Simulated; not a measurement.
# The cost of calculations on CH5BFSi

CH5BFSi has 9 atoms, and is taken here with a charge of +1 and with spin multiplicity 1. A run at the CCSD(T)/def2-TZVPP level (205 basis functions) took 2.2 min, on 2 threads of an Intel Xeon Platinum 8259CL (Cascade Lake). Every run below took under five minutes.

Neighbour distances include: Si–C 1.89 Å, B–C 1.45 Å, Si–H 1.47 to 1.51 Å, F–H 0.93 Å. No bond of normal length joins CH4BSi and HF, which come within 2.08 Å. Single points, computed with an electronic-structure code. Settings: def2-TZVPP (205 functions). Hardware for each run: 2 threads of an Intel Xeon Platinum 8259CL (Cascade Lake).

| Method | Energy (hartree) | Correlation energy (hartree) | HOMO–LUMO gap (eV) | Wall time | Notes |
| --- | --- | --- | --- | --- | --- |
| PBE-D4 | −454.52924 | – | – | 3.8 s |  |
| r²SCAN-D4 | −454.75269 | – | – | 6.0 s |  |
| B3LYP-D4 | −454.90554 | – | – | 3.5 s |  |
| PBE0-D4 | −454.55608 | – | 2.13 | 3.3 s |  |
| ωB97M-V | −454.77345 | – | – | 10 s |  |
| CCSD(T) | −454.12797 | −0.70753 | – | 2.2 min | 8 frozen orbitals |

On like hardware and at like settings, r²SCAN-D4 took about 1.6 times as long as PBE-D4, ωB97M-V about 2.7 times and CCSD(T) about 34 times. The T1 diagnostic reaches 0.065, so coupled cluster is less dependable here than usual.

The CCSD(T) run was launched with `dft run in.yaml --threads 2 --pin off --events-out ev --progress --plain --max-ram 4352MiB`.

Times are wall-clock times, each measured once on a host shared with other jobs, which makes it rough. The times of the program are those of a development build of December 2026. Unless noted, its times include a search for a lower state from other starts. Results belong to these settings; their convergence is not shown here.
